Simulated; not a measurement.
# AgInTe2: results and run times by method

The system is a crystal of composition AgInTe2. A run at the HSE06 level (4 atoms, 4×4×4 k mesh) needed 60 s, on 4 threads of an Arm Neoverse V1.

Cell: 4 atoms, space group R3m, edges of 7.882 Å, angles of 34.1°, 34.30 Å³ per atom. Single points with forces and stress, run with an electronic-structure code. Settings: no spin polarisation.

| Method | Basis | k mesh | Gap (eV) | Pressure (GPa) | Largest force (eV/Å) | Wall time | Hardware | Notes |
| --- | --- | --- | --- | --- | --- | --- | --- | --- |
| PBE | PAW, 420 eV | 4×4×4 | none | 1.3 | 0.247 | 2.6 s | 4 threads, Arm Neoverse V1 | also fields on a grid |
| r²SCAN | PAW, 500 eV | 6×6×6 | none | 0.0 | 0.004 | 26 s | 2 threads, Arm Neoverse V1 | also bands on a path |
| HSE06 | PAW, 420 eV | 4×4×4 | none | 0.1 | 0.165 | 60 s | 4 threads, Arm Neoverse V1 |  |
| PBE0 | PAW, 420 eV | 4×4×4 | none | 0.0 | 0.187 | 3.1 min | 2 threads, Arm Neoverse V1 |  |

No ratio to PBE is drawn for r²SCAN, HSE06 or PBE0, since the runs differ in hardware or settings.

The starting cell is the same as above. Relaxation of cell and atoms, computed with an electronic-structure code. Settings: plane waves to 420 eV with PAW; a 4×4×4 k mesh; no spin polarisation. HSE06 took 9.9 min on 2 threads of an Arm Neoverse V1. Result: relaxed volume 34.52 Å³/atom, no gap.

Starting cell: 4 atoms, space group R3m, edges of 7.957 Å, angles of 34.1°, 35.25 Å³ per atom. Relaxations of cell and atoms, computed with an electronic-structure code. Settings: a 6×6×6 k mesh; no spin polarisation. Each run used 2 threads of an Arm Neoverse V1.

| Method | Basis | Relaxed volume (Å³/atom) | Gap (eV) | Wall time | Notes |
| --- | --- | --- | --- | --- | --- |
| PBEsol | PAW, 420 eV | 33.09 | none | 61 s | also fields on a grid |
| r²SCAN | PAW, 500 eV | 34.30 | none | 1.7 min |  |

No cost ratio is given, since the runs differ in settings.

The HSE06 (single point) run was launched with `dft run input.yaml --threads 4 --pin off --max-ram 3686MiB --backend cpu --events-out ev --progress --plain --runs-dir out`.

Times are wall-clock times, each measured once on a host shared with other jobs, which makes it rough. The times of the program are those of a development build of December 2026. The results hold for the settings shown, and need not be converged.
